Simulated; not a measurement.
C2H12AlNO3Si at 8 levels of theory: results, times and hardware

C2H12AlNO3Si has 20 atoms, and is taken here as neutral and with spin multiplicity 1. A run at the CCSD(T)/def2-TZVPP level finished in 14 s, on one NVIDIA H100 GPU and 5 threads of an AMD EPYC 7R13 (Zen 3). Every run below took under a minute.

Neighbour distances include: Si–O 2.09 Å, Si–N 1.89 Å, Al–O 1.69 to 1.70 Å, C–N 1.45 Å. The geometry comes from a search for a transition state. Single points, run with an electronic-structure code. Settings: def2-TZVPP. Each one ran with one NVIDIA H100 GPU and 5 threads of an AMD EPYC 7R13 (Zen 3).

Method     Energy (hartree)  Dipole (D)  Wall time  Notes
PBE-D4     −895.41391        1.91        2.9 s      also forces
r²SCAN-D4  −895.87512        1.92        3.2 s      also forces
B3LYP-D4   −896.19393        1.93        2.2 s      also forces
PBE0-D4    −895.47943        1.92        2.8 s      also forces
ωB97M-V    −895.93265        1.90        3.1 s      also forces
PBE-QIDH   −895.25355        –           3.4 s
MP2        −894.46134        –           2.7 s
CCSD(T)    −894.57196        –           14 s

No ratio to PBE-D4 is drawn for the higher levels, because of different settings or a GPU on a shared host.

Times are wall-clock times, each measured once on a host shared with other jobs, which makes it rough. Other jobs may have used the GPU too. The times of the program are those of a development build of December 2026. Unless noted, its times include a search for a lower state from other starts. Results belong to these settings; their convergence is not shown here.
